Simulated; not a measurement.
# Timings for La2H2O4: PBE, CCSD(T) and more

La2H2O4 has 8 atoms, and is taken here with a charge of +1 and with spin multiplicity 2. A run at the CCSD(T)/def2-SVP level (130 basis functions) took 2.8 min, on 4 threads of an Arm Neoverse V2, building on an earlier run. Every run below took under five minutes.

Neighbour distances include: La–La 3.38 Å, La–O 2.16 to 2.56 Å, O–O 1.45 Å, La–H 2.18 Å. Single points, computed with an electronic-structure code. Settings: unrestricted; no search from other starts; core potential. Each run used 4 threads of an Arm Neoverse V2.
- PBE-D4 (def2-TZVP, 216 functions; started from an earlier run): 7.0 s; energy −365.02236 hartree
- PBE0-D4 (def2-TZVP, 216 functions): 9.0 s; energy −364.93154 hartree
- CCSD(T) (def2-SVP, 130 functions; 4 frozen orbitals; started from an earlier run): 2.8 min; energy −363.67132 hartree, correlation energy −1.14717 hartree

No ratio to PBE-D4/def2-TZVP is drawn for PBE0-D4/def2-TZVP or CCSD(T)/def2-SVP, since the runs differ in settings.

The CCSD(T)/def2-SVP run was launched with `dft run in.yaml --threads 4 --pin off --events-out ev --progress --plain --max-ram 4787MiB`.

Times are wall-clock times, each measured once on a shared host, where other jobs can slow it. The program was a development build of December 2026, and later builds may differ in speed. Results belong to these settings; their convergence is not shown here.
